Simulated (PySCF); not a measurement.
# The cost of calculations on C5H10O2S

C5H10O2S (SMILES CCOCC(=S)OC) has 18 atoms, and is taken here as neutral and with spin multiplicity 1. An NMR calculation at the PBE0/pcSseg-1 level (193 basis functions) took 33 s in PySCF, on 1 thread of an Arm Neoverse V2. Every run below took under a minute.

Neighbour distances: C–S 1.63 Å, C–O 1.32 to 1.42 Å, C–C 1.52 to 1.53 Å, C–H 1.09 to 1.10 Å. NMR calculations with field gradients, computed with PySCF 2.14.0 (with in-house routines). Settings: density fitting. Each one ran with 1 thread of an Arm Neoverse V2.

| Method | Basis | Mean C shielding (ppm) | Mean H shielding (ppm) | HOMO–LUMO gap (eV) | Wall time |
| --- | --- | --- | --- | --- | --- |
| PBE0 | pcSseg-1 (193 functions) | 96.1 | 28.37 | 5.15 | 33 s |
| ωB97X-D | 3-21G (96 functions) | 128.1 | 29.75 | 8.85 | 15 s |

No cost ratio is given, since the runs differ in settings.

Times are wall-clock times, each measured once on a shared host, where other jobs can slow it. Results belong to these settings; their convergence is not shown here.
